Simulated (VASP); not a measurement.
# How long does r²SCAN take for CsZn17S18?

The system is a supercell of composition CsZn17S18. A run at the r²SCAN level (36 atoms, 3×3×1 k mesh) took 18 min in VASP, on one NVIDIA H100 GPU and 4 MPI ranks on an AMD EPYC 7R13 (Zen 3).

Cell: 36 atoms, edges of 6.603, 6.603 and 18.690 Å, angles of 90°, 90° and 120°, 19.60 Å³ per atom. Single points with forces, stress and populations, computed with VASP 6.6.1. Settings: a 3×3×1 k mesh; spin-polarised.
- PBE (plane waves to 400 eV with PAW (Cs_sv, S, Zn)): 4.8 min with 4 MPI ranks on an AMD EPYC 9R45 (Zen 5); no gap, pressure 4.7 GPa, largest force 0.020 eV/Å, net moment 0.74 μB
- r²SCAN (plane waves to 440 eV with PAW (Cs_sv, S, Zn); also field gradients): 18 min on one NVIDIA H100 GPU and 4 MPI ranks on an AMD EPYC 7R13 (Zen 3); no gap, pressure 2.6 GPa, largest force 0.171 eV/Å, net moment 0.78 μB

No cost ratio is given, since the runs differ in hardware and settings. The time of r²SCAN includes a first step with PBE, which took 11 min. A busy host probably lengthened the run of r²SCAN.

Each step of the r²SCAN run was launched with `mpirun -np 4 vasp_std > vasp.out`.

Times are wall-clock times, each measured once on a host shared with other jobs, which makes it rough. Other jobs may have used the GPU too. The results hold for the settings shown, and need not be converged.
